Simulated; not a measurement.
# Timings for Cd16NS15: PBE, HSE06 and more

The system is a supercell of composition Cd16NS15. A run at the HSE06 level (32 atoms, 1×1×1 shifted k mesh) needed 9.7 min, on 8 threads of an Arm Neoverse V1, building on an earlier run. Every run below took under ten minutes.

Cell: 32 atoms, edges of 8.328, 8.328 and 13.535 Å, angles of 90°, 90° and 120°, 25.40 Å³ per atom. Single points with forces, run with an electronic-structure code. Settings: a 1×1×1 shifted k mesh; spin-polarised; total moment held. Hardware for each run: 8 threads of an Arm Neoverse V1.

| Method | Basis | Gap (eV) | Largest force (eV/Å) | Net moment (μB) | Wall time | Notes |
| --- | --- | --- | --- | --- | --- | --- |
| LDA | PAW (an earlier set), 420 eV | 0.13 | 0.198 | 1.00 | 23 s |  |
| PBE | PAW (an earlier set), 550 eV | 0.22 | 0.021 | 1.00 | 30 s |  |
| r²SCAN | PAW (an earlier set), 500 eV | 0.56 | 0.279 | 1.00 | 48 s |  |
| HSE06 | PAW (an earlier set), 420 eV | 1.26 | 0.573 | 1.00 | 9.7 min | started from an earlier run; also populations, field gradients and analysis of states |

No ratio to PBE is drawn for r²SCAN or HSE06, since the runs differ in settings. The gap is 1.13 eV wider with HSE06 than with LDA.

The HSE06 run was launched with `dft run input.yaml --threads 8 --pin off --max-ram 19783MiB --backend cpu --events-out ev --progress --plain --runs-dir out`.

Each time is the wall time of a single run on a shared host, where other jobs can slow it. The times of the program are those of a development build of December 2026. With spin, its times can include a search for a lower state. Gaps lie between the cell's highest filled and lowest empty level on the k mesh. The 1×1×1 mesh is coarse, and a denser one would cost more. Results belong to these settings; their convergence is not shown here.
